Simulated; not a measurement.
# Timings for AlN2HSeF: HF and r²SCAN

AlN2HSeF (SMILES [F][AlH][N][N][Se]) has 6 atoms, and is taken here as neutral and with spin multiplicity 2. A run at the r²SCAN-D4/def2-SVP level (97 basis functions) took 3.9 s, on 2 threads of an Arm Neoverse V1. Every run below took under ten seconds.

Neighbour distances include: N–Se 1.68 Å, Al–F 1.64 Å, Al–N 1.80 Å, N–N 1.21 Å. Single points, run with an electronic-structure code. Settings: unrestricted. Each run used 2 threads of an Arm Neoverse V1.

| Method | Basis | Energy (hartree) | Wall time | Notes |
| --- | --- | --- | --- | --- |
| r²SCAN-D4 | def2-SVP (97 functions) | −2853.28548 | 3.9 s | no search from other starts |
| HF | STO-3G (43 functions) | −2818.65654 | 1.5 s |  |

No ratio is drawn from the two times, since the runs differ in settings. ⟨S²⟩ of the unrestricted determinant reaches 0.97, against 0.75 for a pure spin state.

The r²SCAN-D4/def2-SVP run was launched with `dft run input.yaml --threads 2 --pin off --max-ram 4350MiB --events-out events.jsonl --progress --plain --runs-dir runs`.

Each time is the wall time of a single run on a shared host, where other jobs can slow it. The program was a development build of December 2026, and later builds may differ in speed. Unless noted, its times include a search for a lower state from other starts. The results hold for the settings shown, and need not be converged.
